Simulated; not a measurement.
# MoRu at 2 levels of theory: results, times and hardware

The system is a crystal of composition MoRu. A run at the r²SCAN level (4 atoms, 8×12×8 k mesh) took 31 s, on 1 thread of an Intel Xeon at 2.7 GHz.

Cell: 4 atoms, space group Pmma, edges of 4.413, 2.811 and 4.770 Å, angles of 90°, 14.79 Å³ per atom. Single points with forces and stress, computed with an electronic-structure code. Settings: an 8×12×8 k mesh; no spin polarisation. Hardware for each run: 1 thread of an Intel Xeon at 2.7 GHz.

| Method | Basis | Gap (eV) | Pressure (GPa) | Largest force (eV/Å) | Wall time | Notes |
| --- | --- | --- | --- | --- | --- | --- |
| PBE | PAW, 420 eV | none | 0.0 | 0.003 | 67 s | also bands on a path, DOS, Bader charges, populations and fields on a grid |
| r²SCAN | PAW, 500 eV | none | −4.6 | 0.079 | 31 s |  |

No cost ratio is given, since the runs differ in settings.

The r²SCAN run was launched with `dft run input.yaml --threads 1 --pin off --max-ram 2560MiB --backend cpu --events-out ev --progress --plain --runs-dir out`.

Each time is the wall time of a single run on a host shared with other jobs, which makes it rough. The program was a development build of December 2026, and later builds may differ in speed. The results hold for the settings shown, and need not be converged.
